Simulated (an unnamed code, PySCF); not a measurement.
# The cost of calculations on N2H3

N2H3 has 5 atoms, and is taken here with a charge of +1 and with spin multiplicity 3, which need not be its ground state. A run at the CCSD(T)/def2-QZVPP level (204 basis functions) finished in 1.8 min in the unnamed code, on 4 threads of an Arm Neoverse N1.

Neighbour distances: N–N 1.34 Å, N–H 1.01 to 1.02 Å. Single points, run with the unnamed code. Settings: unrestricted.

| Method | Basis | Energy (hartree) | Correlation energy (hartree) | Wall time | Hardware | Notes |
| --- | --- | --- | --- | --- | --- | --- |
| PBE | cc-pVDZ (43 functions) | −110.71767 | – | 0.75 s | 1 thread, AMD EPYC 7B13 (Zen 3) |  |
| revPBE | cc-pVDZ (43 functions) | −110.82205 | – | 0.78 s | 1 thread, AMD EPYC 7B13 (Zen 3) |  |
| r²SCAN | cc-pVDZ (43 functions) | −110.79004 | – | 1.5 s | 1 thread, AMD EPYC 7B13 (Zen 3) | also forces |
| HF | cc-pVDZ (43 functions) | −110.23994 | – | 0.36 s | 1 thread, AMD EPYC 7B13 (Zen 3) |  |
| B3LYP | cc-pVDZ (43 functions) | −110.84566 | – | 0.87 s | 1 thread, AMD EPYC 7B13 (Zen 3) |  |
| ωB97M-V | cc-pVDZ (43 functions) | −110.79610 | – | 3.2 s | 1 thread, AMD EPYC 7B13 (Zen 3) | also forces |
| ωB97X-V | cc-pVDZ (43 functions) | −110.80624 | – | 2.6 s | 1 thread, AMD EPYC 7B13 (Zen 3) |  |
| B2PLYP | cc-pVDZ (43 functions) | −110.73609 | – | 1.0 s | 1 thread, AMD EPYC 7B13 (Zen 3) | 2 frozen orbitals |
| MP2 | cc-pVDZ (43 functions) | −110.52511 | −0.28517 | 0.33 s | 1 thread, AMD EPYC 7B13 (Zen 3) | 2 frozen orbitals |
| RPA@PBE | cc-pVDZ (43 functions) | −110.70293 | −0.48373 | 1.0 s | 1 thread, AMD EPYC 7B13 (Zen 3) | 2 frozen orbitals |
| CCSD(T) | cc-pVDZ (43 functions) | −110.55986 | −0.31992 | 3.8 s | 1 thread, AMD EPYC 7B13 (Zen 3) | 2 frozen orbitals; also forces |
| CCSD(T) | def2-TZVPP (104 functions) | −110.66792 | −0.39085 | 5.5 s | 1 × NVIDIA H100 + 2 threads, AMD EPYC 7R13 (Zen 3) | 2 frozen orbitals |
| CCSD(T) | def2-QZVPP (204 functions) | −110.69661 | −0.41450 | 1.8 min | 4 threads, Arm Neoverse N1 | 2 frozen orbitals |
| CCSDT(Q) | cc-pVDZ (43 functions) | −110.56129 | −0.32135 | 52 s | 1 thread, AMD EPYC 7B13 (Zen 3) | 2 frozen orbitals |

No ratio to PBE/cc-pVDZ is drawn for the higher levels, because of different hardware or settings or searches for a lower state. CCSDT(Q)/cc-pVDZ lies 1.43 millihartree below CCSD(T)/cc-pVDZ.

Another geometry was used too. Neighbour distances: N–N 1.33 Å, N–H 1.01 to 1.03 Å. Single points, computed with PySCF 2.14.0 (with in-house routines). Settings: ma-def2-TZVP (88 functions); unrestricted; density fitting. Each one ran with 1 thread of an Arm Neoverse V1.

| Method | Energy (hartree) |
| --- | --- |
| LDA | −109.96967 |
| M06-L | −110.86854 |
| B3LYP-D3(BJ) | −110.88718 |

No ratio to LDA is drawn for M06-L or B3LYP-D3(BJ), because of different settings or a very short run.

The CCSD(T)/def2-QZVPP run was launched with `dft run in.yaml --threads 4 --pin off --events-out ev --progress --plain --max-ram 9574MiB`.

Each time is the wall time of a single run on a host shared with other jobs, which makes it rough. Other jobs may have used the GPU too. The times of the unnamed code are those of a development build of December 2026. Unless noted, its times include a search for a lower state from other starts. Results belong to these settings; their convergence is not shown here.
